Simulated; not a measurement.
# Timings for C4H3BrFN: r²SCAN, CCSD(T) and more

C4H3BrFN (SMILES CC(Br)=C(F)C#N) has 10 atoms, and is taken here as neutral and with spin multiplicity 1. A run at the CCSD(T)/def2-SVP level (131 basis functions) finished in 25 s, on 4 threads of an Arm Neoverse V1. Every run below took under a minute.

Neighbour distances include: C–Br 1.89 Å, C–F 1.33 Å, C–N 1.16 Å, C–C 1.35 to 1.49 Å. Single points, run with an electronic-structure code. Hardware for each run: 4 threads of an Arm Neoverse V1.
- MP2 (def2-TZVPP, 276 functions; 15 frozen orbitals): 7.8 s; energy −2880.94040 hartree, correlation energy −1.34520 hartree
- CCSD(T) (def2-SVP, 131 functions; 15 frozen orbitals): 25 s; energy −2880.07737 hartree, correlation energy −1.16072 hartree

No cost ratio is given, since the runs differ in settings.

Another geometry was used too. Neighbour distances include: C–Br 1.90 Å, C–F 1.35 Å, C–N 1.15 Å, C–C 1.34 to 1.49 Å. Single point, run with an electronic-structure code. Settings: def2-SVP (131 functions); no search from other starts. r²SCAN-D4 took 1.8 s on 4 threads of an Arm Neoverse V1. Result: energy −2882.21644 hartree.

The CCSD(T)/def2-SVP run was launched with `dft run input.yaml --threads 4 --pin off --max-ram 7830MiB --events-out events.jsonl --progress --plain --runs-dir runs`.

Each time is the wall time of a single run on a shared host, where other jobs can slow it. The program was a development build of December 2026, and later builds may differ in speed. Unless noted, its times include a search for a lower state from other starts. Results belong to these settings; their convergence is not shown here.
